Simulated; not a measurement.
# B2SnSe4 at 2 levels of theory: results, times and hardware

The system is a crystal of composition B2SnSe4. A relaxation of cell and atoms at the r²SCAN+rVV10 level (7 atoms, 4×8×4 k mesh) took 3.3 min, on 4 threads of an Arm Neoverse V2. Every run below took under five minutes.

Starting cell: 7 atoms, space group P2/m, edges of 6.002, 3.118 and 7.469 Å, angles of 90°, 101.8° and 90°, 19.55 Å³ per atom. Relaxation of cell and atoms, computed with an electronic-structure code. Settings: plane waves to 500 eV with PAW; a 4×8×4 k mesh; no spin polarisation. r²SCAN+rVV10 took 3.3 min on 4 threads of an Arm Neoverse V2. Result: relaxed volume 22.00 Å³/atom, no gap.

Starting cell: 7 atoms, space group P1, edges of 6.110, 3.087 and 7.525 Å, angles of 90.6°, 101.3° and 90.3°, 19.88 Å³ per atom. Relaxation of cell and atoms, computed with an electronic-structure code. Settings: plane waves to 420 eV with PAW; a 4×6×2 k mesh; no spin polarisation. PBEsol took 2.4 min on 4 threads of an Arm Neoverse V2. Result: relaxed volume 22.83 Å³/atom, no gap.

The r²SCAN+rVV10 run was launched with `dft run input.yaml --threads 4 --pin off --max-ram 4608MiB --backend cpu --events-out ev --progress --plain --runs-dir out`.

Each time is the wall time of a single run on a shared host, where other jobs can slow it. The program was a development build of December 2026, and later builds may differ in speed. The results hold for the settings shown, and need not be converged.
